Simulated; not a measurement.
# C4H12AsCu at 3 levels of theory: results, times and hardware

C4H12AsCu has 18 atoms, and is taken here as neutral and with spin multiplicity 3, which need not be its ground state. A run at the PBE0-D4/def2-TZVP level (289 basis functions) took 2.4 min, on 4 threads of an Arm Neoverse V1.

Neighbour distances: Cu–As 2.31 Å, C–As 1.97 Å, Cu–C 1.92 Å, C–H 1.11 Å. Single points, computed with an electronic-structure code. Settings: def2-TZVP (289 functions); unrestricted; no search from other starts. Hardware for each run: 4 threads of an Arm Neoverse V1.

| Method | Energy (hartree) | Wall time | Notes |
| --- | --- | --- | --- |
| PBE-D4 | −4035.17813 | 46 s | started from an earlier run |
| r²SCAN-D4 | −4035.85971 | 62 s | started from an earlier run |
| PBE0-D4 | −4035.26573 | 2.4 min |  |

No ratio to PBE-D4 is drawn for r²SCAN-D4 or PBE0-D4, because of different settings or a start from an earlier run.

The PBE0-D4 run was launched with `dft run in.yaml --threads 4 --pin off --events-out ev --progress --plain --max-ram 4787MiB`.

Times are wall-clock times, each measured once on a host shared with other jobs, which makes it rough. The times of the program are those of a development build of December 2026. The results hold for the settings shown, and need not be converged.
